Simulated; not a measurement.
# CHClFSi at 2 levels of theory: results, times and hardware

CHClFSi (SMILES F[SiH]=[C-]Cl) has 5 atoms, and is taken here with a charge of −1 and with spin multiplicity 1. A run at the r²SCAN-D4/def2-SVPD level (102 basis functions) took 4.5 s, on 1 thread of an Intel Xeon at 2.5 GHz (Skylake/Cascade Lake). Every run below took under ten seconds.

Neighbour distances: C–Cl 1.86 Å, Si–F 1.68 Å, Si–C 1.74 Å, Si–H 1.48 Å. Single points, run with an electronic-structure code. Hardware for each run: 1 thread of an Intel Xeon at 2.5 GHz (Skylake/Cascade Lake).
- r²SCAN-D4 (def2-SVPD, 102 functions; no search from other starts): 4.5 s; energy −887.77608 hartree
- HF (STO-3G, 29 functions): 0.72 s; energy −875.91423 hartree

No cost ratio is given, since the runs differ in settings.

The r²SCAN-D4/def2-SVPD run was launched with `dft run input.yaml --threads 1 --pin off --max-ram 2610MiB --events-out events.jsonl --progress --plain --runs-dir runs`.

Times are wall-clock times, each measured once on a shared host, where other jobs can slow it. The program was a development build of December 2026, and later builds may differ in speed. Unless noted, its times include a search for a lower state from other starts. Results belong to these settings; their convergence is not shown here.
